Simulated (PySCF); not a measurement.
# C6H8N2: results and run times by method

C6H8N2 (SMILES Cc1cnncc1C) has 16 atoms, and is taken here as neutral and with spin multiplicity 1. An NMR calculation at the PBE0/pcSseg-1 level (176 basis functions) took 18 s in PySCF, on 1 thread of an Arm Neoverse V2. Every run below took under a minute.

Neighbour distances: N–N 1.30 Å, C–N 1.32 Å, C–C 1.39 to 1.49 Å, C–H 1.08 to 1.09 Å. NMR calculations, run with PySCF 2.14.0 (with in-house routines). Settings: density fitting. Each one ran with 1 thread of an Arm Neoverse V2.

| Method | Basis | Mean C shielding (ppm) | Mean H shielding (ppm) | HOMO–LUMO gap (eV) | Wall time | Notes |
| --- | --- | --- | --- | --- | --- | --- |
| OPBE | IGLO-II (224 functions) | 91.9 | 28.07 | 2.83 | 34 s | also field gradients and a triplet excitation |
| B3LYP | 3-21G (88 functions) | 114.8 | 29.06 | 4.58 | 5.4 s |  |
| PBE0 | pcSseg-1 (176 functions) | 82.5 | 27.68 | 5.31 | 18 s | also field gradients |

No ratio to OPBE/IGLO-II is drawn for B3LYP/3-21G or PBE0/pcSseg-1, since the runs differ in settings.

Times are wall-clock times, each measured once on a shared host, where other jobs can slow it. Results belong to these settings; their convergence is not shown here.
